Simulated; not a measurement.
# How long does r²SCAN take for CHGaInP?

CHGaInP has 5 atoms, and is taken here as neutral and with spin multiplicity 1. A run at the r²SCAN-D4/def2-SVP level (95 basis functions) took 3.6 s, on 1 thread of an AMD EPYC 7R43 (Zen 3). Every run below took under a minute.

Neighbour distances: In–Ga 3.27 Å, Ga–C 2.09 Å, C–P 1.59 Å, In–H 2.01 Å. Single points, run with an electronic-structure code. Each one ran with 1 thread of an AMD EPYC 7R43 (Zen 3).

| Method | Basis | Energy (hartree) | HOMO–LUMO gap (eV) | Wall time | Notes |
| --- | --- | --- | --- | --- | --- |
| r²SCAN-D4 | def2-SVP (95 functions) | −2494.59847 | 2.03 | 3.6 s | no search from other starts; core potential |
| HF | STO-3G (60 functions) | −7958.42137 | – | 11 s |  |

No ratio is drawn from the two times, since the runs differ in settings.

The r²SCAN-D4/def2-SVP run was launched with `dft run input.yaml --threads 1 --pin off --max-ram 2610MiB --events-out events.jsonl --progress --plain --runs-dir runs`.

Each time is the wall time of a single run on a host shared with other jobs, which makes it rough. The times of the program are those of a development build of December 2026. Unless noted, its times include a search for a lower state from other starts. Results belong to these settings; their convergence is not shown here.
